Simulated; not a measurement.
What PBE0 and CCSD(T) cost for Al2GeH5F

Al2GeH5F has 9 atoms, and is taken here as neutral and with spin multiplicity 1. A run at the CCSD(T)/def2-SVP level (107 basis functions) needed 8.1 s, on 2 threads of an Arm Neoverse V1. Every run below took under a minute.

Neighbour distances include: Al–Ge 2.45 to 2.66 Å, Al–Al 2.77 Å, Al–F 1.80 to 1.93 Å, Ge–H 1.70 Å. Single points, run with an electronic-structure code. Each run used 2 threads of an Arm Neoverse V1.

Method   Basis                       Energy (hartree)  Correlation energy (hartree)  HOMO–LUMO gap (eV)  Dipole (D)  Wall time  Notes
PBE0     def2-TZVPD (225 functions)  −2664.25172       –                             5.05                1.63        10 s       also forces
MP2      def2-TZVPP (233 functions)  −2662.35673       −0.68628                      –                   –           6.3 s      20 frozen orbitals
CCSD(T)  def2-SVP (107 functions)    −2661.72175       −0.61290                      –                   –           8.1 s      20 frozen orbitals

No ratio to PBE0/def2-TZVPD is drawn for MP2/def2-TZVPP or CCSD(T)/def2-SVP, since the runs differ in settings.

The CCSD(T)/def2-SVP run was launched with:
    dft run input.yaml --threads 2 --pin off --max-ram 4350MiB --events-out events.jsonl --progress --plain --runs-dir runs

Each time is the wall time of a single run on a host shared with other jobs, which makes it rough. The times of the program are those of a development build of December 2026. Unless noted, its times include a search for a lower state from other starts. The results hold for the settings shown, and need not be converged.
